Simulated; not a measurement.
# Timings for CH3NSi: HF and r²SCAN

CH3NSi (SMILES C[N+]#[Si]) has 6 atoms, and is taken here with a charge of +1 and with spin multiplicity 2. A run at the r²SCAN-D4/def2-SVP level (61 basis functions) took 5.4 s, on 1 thread of an AMD EPYC (Zen 3). Every run below took under ten seconds.

Neighbour distances: Si–N 1.63 Å, C–N 1.37 Å, C–H 1.10 to 1.11 Å. Single points, run with an electronic-structure code. Settings: unrestricted. Hardware for each run: 1 thread of an AMD EPYC (Zen 3).
- r²SCAN-D4 (def2-SVP, 61 functions; no search from other starts): 5.4 s; energy −383.53873 hartree
- HF (STO-3G, 22 functions): 1.3 s; energy −378.26056 hartree

No cost ratio is given, since the runs differ in settings.

The r²SCAN-D4/def2-SVP run was launched with `dft run input.yaml --threads 1 --pin off --max-ram 2610MiB --events-out events.jsonl --progress --plain --runs-dir runs`.

Times are wall-clock times, each measured once on a host shared with other jobs, which makes it rough. The times of the program are those of a development build of December 2026. Unless noted, its times include a search for a lower state from other starts. Results belong to these settings; their convergence is not shown here.
